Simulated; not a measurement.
# NaSi2H2F at 2 levels of theory: results, times and hardware

NaSi2H2F has 6 atoms, and is taken here as neutral and with spin multiplicity 1. A run at the r²SCAN-D4/def2-SVP level (75 basis functions) took 6.6 s, on 1 thread of an AMD EPYC (Zen 3). Every run below took under ten seconds.

Neighbour distances: Si–Si 2.24 Å, Na–Si 2.84 Å, Na–F 1.89 Å, Si–H 1.51 Å. Single points, computed with an electronic-structure code. Each run used 1 thread of an AMD EPYC (Zen 3).
- r²SCAN-D4 (def2-SVP, 75 functions; no search from other starts): 6.6 s; energy −841.84355 hartree
- HF (STO-3G, 34 functions): 1.1 s; energy −830.13289 hartree

No ratio is drawn from the two times, since the runs differ in settings.

The r²SCAN-D4/def2-SVP run was launched with `dft run input.yaml --threads 1 --pin off --max-ram 2610MiB --events-out events.jsonl --progress --plain --runs-dir runs`.

Each time is the wall time of a single run on a shared host, where other jobs can slow it. The program was a development build of December 2026, and later builds may differ in speed. Unless noted, its times include a search for a lower state from other starts. Results belong to these settings; their convergence is not shown here.
